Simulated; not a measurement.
# CH7FGeSi: results and run times by method

CH7FGeSi (SMILES F[CH]([SiH3])[GeH3]) has 11 atoms, and is taken here as neutral and with spin multiplicity 1. A run at the CCSD(T)/def2-TZVPP level (250 basis functions) needed 3.6 min, on 4 threads of an Arm Neoverse V1.

Neighbour distances include: Ge–C 1.98 Å, Si–C 1.89 Å, C–F 1.40 Å, Ge–H 1.54 Å. Single points, computed with an electronic-structure code. Each one ran with 4 threads of an Arm Neoverse V1.

| Method | Basis | Energy (hartree) | Correlation energy (hartree) | HOMO–LUMO gap (eV) | Dipole (D) | Wall time | Notes |
| --- | --- | --- | --- | --- | --- | --- | --- |
| PBE-D4 | def2-TZVPP (250 functions) | −2508.07050 | – | 6.19 | 1.22 | 2.7 s | also forces |
| r²SCAN-D4 | def2-TZVPP (250 functions) | −2508.58838 | – | 6.83 | 1.29 | 6.0 s | also forces |
| PBE0-D4 | def2-TZVPP (250 functions) | −2508.16352 | – | 8.39 | – | 3.6 s |  |
| ωB97M-V | def2-TZVPP (250 functions) | −2508.49003 | – | 12.19 | 1.37 | 14 s | also forces |
| ωB97X-V | def2-TZVPP (250 functions) | −2508.41302 | – | 12.65 | – | 9.5 s |  |
| B2PLYP | def2-TZVPP (250 functions) | −2508.10416 | – | – | – | 6.0 s | 16 frozen orbitals |
| MP2 | def2-QZVPP (483 functions) | −2506.90049 | −1.12327 | – | – | 27 s | 16 frozen orbitals |
| CCSD(T) | def2-TZVPP (250 functions) | −2506.60728 | −0.88761 | – | – | 3.6 min | 16 frozen orbitals |

On like hardware and at like settings, r²SCAN-D4/def2-TZVPP took about 2.2 times as long as PBE-D4/def2-TZVPP, and ωB97M-V/def2-TZVPP about 5.0 times. No ratio to PBE-D4/def2-TZVPP is drawn for the other higher levels, since the runs differ in settings.

The CCSD(T)/def2-TZVPP run was launched with `dft run in.yaml --threads 4 --pin off --events-out ev --progress --plain --max-ram 10444MiB`.

Times are wall-clock times, each measured once on a host shared with other jobs, which makes it rough. The times of the program are those of a development build of December 2026. Unless noted, its times include a search for a lower state from other starts. Results belong to these settings; their convergence is not shown here.
